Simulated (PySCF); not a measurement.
# What mPW1PW91 and PBE0 cost for C3H13NSi3

C3H13NSi3 (SMILES [SiH3]N([SiH3])C1C[SiH2]C1) has 20 atoms, and is taken here as neutral and with spin multiplicity 1. An NMR calculation at the PBE0/pcSseg-1 level (205 basis functions) needed 60 s in PySCF, on 1 thread of an Arm Neoverse N1. Every run below took under five minutes.

Neighbour distances include: Si–N 1.75 Å, Si–C 1.90 Å, C–N 1.46 Å, C–C 1.55 Å. NMR calculations, computed with PySCF 2.14.0 (with in-house routines). Settings: pcSseg-1 (205 functions); density fitting. Each run used 1 thread of an Arm Neoverse N1.
- PBE0 (continuum solvent, water): 60 s; mean C shielding 152.6 ppm, mean H shielding 27.67 ppm, HOMO–LUMO gap 7.24 eV
- mPW1PW91: 60 s; mean C shielding 151.3 ppm, mean H shielding 27.77 ppm, HOMO–LUMO gap 7.29 eV

No ratio is drawn from the two times, since the runs differ in settings.

Each time is the wall time of a single run on a host shared with other jobs, which makes it rough. Results belong to these settings; their convergence is not shown here.
